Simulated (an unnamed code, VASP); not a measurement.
# Na2Ir: results and run times by method

The system is a crystal of composition Na2Ir. A relaxation of cell and atoms at the r²SCAN level (3 atoms, 9×9×9 k mesh) needed 9.6 min in VASP, with 1 MPI rank on an Intel Xeon (Emerald Rapids).

Starting cell: 3 atoms, space group Fm-3m, edges of 4.882 Å, angles of 60°, 27.42 Å³ per atom. Relaxation of cell and atoms, computed with VASP 6.6.1. Settings: plane waves to 550 eV with PAW (Ir, Na_pv); a 9×9×9 k mesh; no spin polarisation. r²SCAN took 9.6 min with 1 MPI rank on an Intel Xeon (Emerald Rapids). Result: relaxed volume 26.32 Å³/atom, no gap.

The time of r²SCAN includes a first relaxation with PBE, which took 33 s.

The cell is the same as at the start above. Single point with forces, stress, DOS, Bader charges, populations and fields on a grid, computed with the unnamed code. Settings: plane waves to 420 eV with PAW; a 9×9×9 k mesh; no spin polarisation; PBE. Result: no gap, pressure 0.0 GPa.

Each step of the r²SCAN run was launched with `mpirun -np 1 vasp_std > vasp.out`.

Each time is the wall time of a single run on a shared host, where other jobs can slow it. The unnamed code was a development build of December 2026. Results belong to these settings; their convergence is not shown here.
